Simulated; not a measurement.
# PNS: results and run times by method

PNS has 3 atoms, and is taken here as neutral and with spin multiplicity 3, which need not be its ground state. A run at the CCSD(T)/def2-TZVPP level (115 basis functions) needed 44 s, on 1 thread of an Arm Neoverse V1. Every run below took under a minute.

Neighbour distances at the start: N–S 1.59 Å, P–N 1.57 Å. Geometry optimisation, computed with an electronic-structure code. Settings: def2-TZVP (105 functions); unrestricted. PBE0 took 24 s on 1 thread of an Intel Xeon 6975P-C (Granite Rapids). Result: energy −793.92556 hartree, dipole 0.56 D.

Another geometry was used too. Neighbour distances: N–S 1.61 Å, P–N 1.60 Å. Single point, computed with an electronic-structure code. Settings: def2-TZVPP (115 functions); unrestricted. CCSD(T) (11 frozen orbitals) took 44 s on 1 thread of an Arm Neoverse V1. Result: energy −793.21456 hartree, correlation energy −0.51427 hartree.

⟨S²⟩ of the unrestricted determinant reaches 2.56, against 2.00 for a pure spin state. The T1 diagnostic reaches 0.065, so coupled cluster is less dependable here than usual.

The CCSD(T)/def2-TZVPP run was launched with `dft run input.yaml --threads 1 --pin off --max-ram 2610MiB --events-out events.jsonl --progress --plain --runs-dir runs`.

Times are wall-clock times, each measured once on a shared host, where other jobs can slow it. The times of the program are those of a development build of December 2026. Unless noted, its times include a search for a lower state from other starts. The results hold for the settings shown, and need not be converged.
